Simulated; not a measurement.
# How long does PBE0 take for C2H10O2Si2W?

C2H10O2Si2W has 17 atoms, and is taken here with a charge of +1 and with spin multiplicity 2. A run at the PBE0/def2-TZVP level (298 basis functions) took 43 s, on 4 threads of an Arm Neoverse V2. Every run below took under a minute.

Neighbour distances include: W–O 1.72 Å, W–C 2.10 Å, Si–C 1.89 Å, Si–H 1.49 to 1.50 Å. Single points, run with an electronic-structure code. Settings: def2-TZVP (298 functions); unrestricted; core potential. Each run used 4 threads of an Arm Neoverse V2.

| Method | Energy (hartree) | Wall time | Notes |
| --- | --- | --- | --- |
| PBE-D4 | −878.13692 | 10 s | no search from other starts; started from an earlier run |
| PBE0 | −878.09537 | 43 s | also forces |

No cost ratio is given, since the runs differ in settings.

The PBE0 run was launched with `dft run in.yaml --threads 4 --pin off --events-out ev --progress --plain --max-ram 4787MiB`.

Each time is the wall time of a single run on a shared host, where other jobs can slow it. The times of the program are those of a development build of December 2026. Unless noted, its times include a search for a lower state from other starts. Results belong to these settings; their convergence is not shown here.
